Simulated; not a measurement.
# CH7GeNSi at 2 levels of theory: results, times and hardware

CH7GeNSi has 11 atoms, and is taken here with a charge of +1 and with spin multiplicity 2. A run at the B3LYP/def2-TZVP level (189 basis functions) took 2.5 s, on 4 threads of an AMD EPYC 9R45 (Zen 5).

Neighbour distances include: Ge–Si 2.37 Å, Ge–C 2.00 Å, Si–N 1.73 Å, C–N 1.46 Å. Single points, computed with an electronic-structure code. Each run used 4 threads of an AMD EPYC 9R45 (Zen 5).
- B3LYP (def2-TZVP, 189 functions; unrestricted): 2.5 s; energy −2463.34965 hartree
- LC-ωPBE (pcseg-2, 235 functions; restricted open-shell; also forces): 4.2 s; energy −2462.90327 hartree

No cost ratio is given, since the runs differ in settings.

The B3LYP/def2-TZVP run was launched with `dft run in.yaml --threads 4 --pin off --events-out ev --progress --plain --max-ram 10444MiB`.

Times are wall-clock times, each measured once on a shared host, where other jobs can slow it. The program was a development build of December 2026, and later builds may differ in speed. Unless noted, its times include a search for a lower state from other starts. The results hold for the settings shown, and need not be converged.
